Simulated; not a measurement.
# What PBE and MP2 cost for Li11

Li11 has 11 atoms, and is taken here as neutral and with spin multiplicity 2. A run at the MP2/pcseg-2 level (165 basis functions) needed 2.7 s, on 4 threads of an Arm Neoverse V1. Every run below took under a minute.

Neighbour distances: Li–Li 2.69 to 3.17 Å. No bond of normal length joins Li10 and Li, which come within 3.22 Å. Single points, run with an electronic-structure code. Settings: unrestricted; no search from other starts. Hardware for each run: 4 threads of an Arm Neoverse V1.

| Method | Basis | Energy (hartree) | Correlation energy (hartree) | Wall time | Notes |
| --- | --- | --- | --- | --- | --- |
| PBE | def2-TZVP (154 functions) | −82.47057 | – | 11 s | started from an earlier run |
| r²SCAN | def2-TZVP (154 functions) | −82.65358 | – | 23 s | started from an earlier run |
| PBE0 | def2-TZVP (154 functions) | −82.51362 | – | 12 s | started from an earlier run |
| MP2 | pcseg-2 (165 functions) | −82.16120 | −0.26138 | 2.7 s | no frozen orbitals; density fitting |

No ratio to PBE/def2-TZVP is drawn for r²SCAN/def2-TZVP, PBE0/def2-TZVP or MP2/pcseg-2, because of different settings or a start from an earlier run. ⟨S²⟩ of the unrestricted determinant reaches 2.35, against 0.75 for a pure spin state.

The MP2/pcseg-2 run was launched with `dft run in.yaml --threads 4 --pin off --events-out ev --progress --plain --max-ram 3916MiB`.

Times are wall-clock times, each measured once on a host shared with other jobs, which makes it rough. The times of the program are those of a development build of December 2026. The results hold for the settings shown, and need not be converged.
